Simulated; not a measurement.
# BSiHF2 at 2 levels of theory: results, times and hardware

BSiHF2 (SMILES FB[Si]F) has 5 atoms, and is taken here as neutral and with spin multiplicity 3, which need not be its ground state. A run at the r²SCAN-D4/def2-SVP level (65 basis functions) took 1.7 s, on 1 thread of an Intel Xeon 6975P-C (Granite Rapids).

Neighbour distances: Si–F 1.65 Å, B–Si 1.89 Å, B–F 1.34 Å, B–H 1.17 Å. Single points, computed with an electronic-structure code. Settings: unrestricted. Each one ran with 1 thread of an Intel Xeon 6975P-C (Granite Rapids).

| Method | Basis | Energy (hartree) | Wall time | Notes |
| --- | --- | --- | --- | --- |
| r²SCAN-D4 | def2-SVP (65 functions) | −514.23561 | 1.7 s | no search from other starts |
| HF | STO-3G (25 functions) | −506.60036 | 0.14 s |  |

No ratio is drawn from the two times, since the runs differ in settings.

The r²SCAN-D4/def2-SVP run was launched with `dft run input.yaml --threads 1 --pin off --max-ram 2610MiB --events-out events.jsonl --progress --plain --runs-dir runs`.

Each time is the wall time of a single run on a shared host, where other jobs can slow it. The program was a development build of December 2026, and later builds may differ in speed. Unless noted, its times include a search for a lower state from other starts. The results hold for the settings shown, and need not be converged.
